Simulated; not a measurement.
# Timings for KSiNH3F: HF and r²SCAN

KSiNH3F has 7 atoms, and is taken here as neutral and with spin multiplicity 1. A run at the r²SCAN-D4/def2-SVP level (85 basis functions) finished in 3.9 s, on 2 threads of an Intel Xeon at 2.5 GHz (Skylake/Cascade Lake). Every run below took under ten seconds.

Neighbour distances include: K–Si 3.14 Å, K–N 3.01 Å, Si–F 1.64 Å, Si–N 1.71 Å. Single points, computed with an electronic-structure code. Each one ran with 2 threads of an Intel Xeon at 2.5 GHz (Skylake/Cascade Lake).

| Method | Basis | Energy (hartree) | Wall time | Notes |
| --- | --- | --- | --- | --- |
| r²SCAN-D4 | def2-SVP (85 functions) | −1045.36341 | 3.9 s | no search from other starts |
| HF | STO-3G (35 functions) | −1032.12472 | 0.58 s |  |

No cost ratio is given, since the runs differ in settings.

The r²SCAN-D4/def2-SVP run was launched with `dft run input.yaml --threads 2 --pin off --max-ram 4350MiB --events-out events.jsonl --progress --plain --runs-dir runs`.

Times are wall-clock times, each measured once on a shared host, where other jobs can slow it. The program was a development build of December 2026, and later builds may differ in speed. Unless noted, its times include a search for a lower state from other starts. Results belong to these settings; their convergence is not shown here.
